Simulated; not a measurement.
# Timings for C4H4O2Se: MP2 and CCSD(T)

C4H4O2Se (SMILES Cc1co[se]c1=O) has 11 atoms, and is taken here as neutral and with spin multiplicity 1. A run at the CCSD(T)/def2-SVP level (136 basis functions) needed 32 s, on 4 threads of an Arm Neoverse V1.

Neighbour distances include: Se–O 1.83 Å, C–Se 1.98 Å, C–O 1.20 to 1.33 Å, C–C 1.35 to 1.49 Å. Single points, computed with an electronic-structure code. Hardware for each run: 4 threads of an Arm Neoverse V1.
- MP2 (def2-TZVPP, 290 functions; 15 frozen orbitals): 8.1 s; energy −2704.82293 hartree, correlation energy −1.36936 hartree
- CCSD(T) (def2-SVP, 136 functions; 15 frozen orbitals): 32 s; energy −2703.98829 hartree, correlation energy −1.19350 hartree

No cost ratio is given, since the runs differ in settings.

The CCSD(T)/def2-SVP run was launched with `dft run input.yaml --threads 4 --pin off --max-ram 7830MiB --events-out events.jsonl --progress --plain --runs-dir runs`.

Times are wall-clock times, each measured once on a shared host, where other jobs can slow it. The times of the program are those of a development build of December 2026. Unless noted, its times include a search for a lower state from other starts. Results belong to these settings; their convergence is not shown here.
